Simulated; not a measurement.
# Al3As4: results and run times by method

Al3As4 has 7 atoms, and is taken here with a charge of −1 and with spin multiplicity 3, which need not be its ground state. A run at the PBE0-D4/def2-SVP level (182 basis functions) took 18 s, on 4 threads of an Arm Neoverse V1. Every run below took under a minute.

Neighbour distances: As–As 2.68 Å, Al–As 2.35 to 2.84 Å, Al–Al 2.67 Å. Single points, computed with an electronic-structure code. Settings: def2-SVP (182 functions); unrestricted; no search from other starts. Hardware for each run: 4 threads of an Arm Neoverse V1.
- PBE-D4 (started from an earlier run): 9.0 s; energy −9667.98401 hartree
- r²SCAN-D4 (started from an earlier run): 25 s; energy −9669.62252 hartree
- PBE0-D4: 18 s; energy −9668.29361 hartree

No ratio to PBE-D4 is drawn for r²SCAN-D4 or PBE0-D4, because of different settings or a start from an earlier run.

The PBE0-D4 run was launched with `dft run in.yaml --threads 4 --pin off --events-out ev --progress --plain --max-ram 4787MiB`.

Times are wall-clock times, each measured once on a shared host, where other jobs can slow it. The times of the program are those of a development build of December 2026. The results hold for the settings shown, and need not be converged.
